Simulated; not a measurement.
# Timings for CH2InNO: PBE, CCSD(T) and more

CH2InNO has 6 atoms, and is taken here with a charge of +1 and with spin multiplicity 2. A run at the CCSD(T)/def2-TZVPP level (171 basis functions) took 53 s, on 4 threads of an Intel Xeon 6975P-C (Granite Rapids). Every run below took under a minute.

Neighbour distances: In–N 2.05 Å, C–O 1.17 Å, C–N 1.20 Å, In–H 1.70 Å. Single points, computed with an electronic-structure code. Settings: unrestricted; core potential. Each one ran with 4 threads of an Intel Xeon 6975P-C (Granite Rapids).

| Method | Basis | Energy (hartree) | Correlation energy (hartree) | Wall time | Notes |
| --- | --- | --- | --- | --- | --- |
| PBE-D4 | def2-TZVPP (171 functions) | −358.95563 | – | 2.0 s |  |
| r²SCAN-D4 | def2-TZVPP (171 functions) | −359.11814 | – | 4.0 s |  |
| B3LYP-D4 | def2-TZVPP (171 functions) | −359.20115 | – | 4.3 s |  |
| PBE0-D4 | def2-TZVPP (171 functions) | −358.93780 | – | 3.8 s |  |
| ωB97M-V | def2-TZVPP (171 functions) | −359.01561 | – | 12 s |  |
| B2PLYP | def2-TZVPP (171 functions) | −358.78662 | – | 11 s | 7 frozen orbitals |
| MP2 | def2-QZVPP (313 functions) | −358.32368 | −1.00893 | 38 s | 7 frozen orbitals |
| CCSD(T) | def2-TZVPP (171 functions) | −358.15278 | −0.84670 | 53 s | 7 frozen orbitals |

No ratio to PBE-D4/def2-TZVPP is drawn for the higher levels, because of different settings or searches for a lower state. ⟨S²⟩ of the unrestricted determinant reaches 0.91, against 0.75 for a pure spin state.

The CCSD(T)/def2-TZVPP run was launched with `dft run in.yaml --threads 4 --pin off --events-out ev --progress --plain --max-ram 10444MiB`.

Each time is the wall time of a single run on a shared host, where other jobs can slow it. The times of the program are those of a development build of December 2026. Unless noted, its times include a search for a lower state from other starts. Results belong to these settings; their convergence is not shown here.
